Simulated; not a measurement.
# Timings for CH2BSSi: r²SCAN, CCSD(T) and more

CH2BSSi has 6 atoms, and is taken here with a charge of +1 and with spin multiplicity 1. A run at the CCSD(T)/def2-TZVP level (148 basis functions) needed 19 s, on 1 thread of an Arm Neoverse V2. Every run below took under a minute.

Neighbour distances include: B–S 1.73 Å, Si–C 1.77 Å, B–C 1.43 Å, S–H 1.36 Å. Single points, computed with an electronic-structure code. Each one ran with 1 thread of an Arm Neoverse V2.
- PBE0 (def2-TZVPD, 181 functions; also forces): 6.6 s; energy −751.21600 hartree, HOMO–LUMO gap 4.92 eV
- CCSD(T) (def2-TZVP, 148 functions; 12 frozen orbitals): 19 s; energy −750.47724 hartree, correlation energy −0.54710 hartree

No cost ratio is given, since the runs differ in settings.

Another geometry was used too. Neighbour distances include: B–S 1.70 Å, Si–C 1.83 Å, B–C 1.43 Å, S–H 1.34 Å. Single point, run with an electronic-structure code. Settings: def2-SVP (74 functions); no search from other starts. r²SCAN-D4 took 1.6 s on 1 thread of an Arm Neoverse V2. Result: energy −751.15619 hartree.

The CCSD(T)/def2-TZVP run was launched with `dft run input.yaml --threads 1 --pin off --max-ram 2610MiB --events-out events.jsonl --progress --plain --runs-dir runs`.

Each time is the wall time of a single run on a host shared with other jobs, which makes it rough. The times of the program are those of a development build of December 2026. Unless noted, its times include a search for a lower state from other starts. The results hold for the settings shown, and need not be converged.
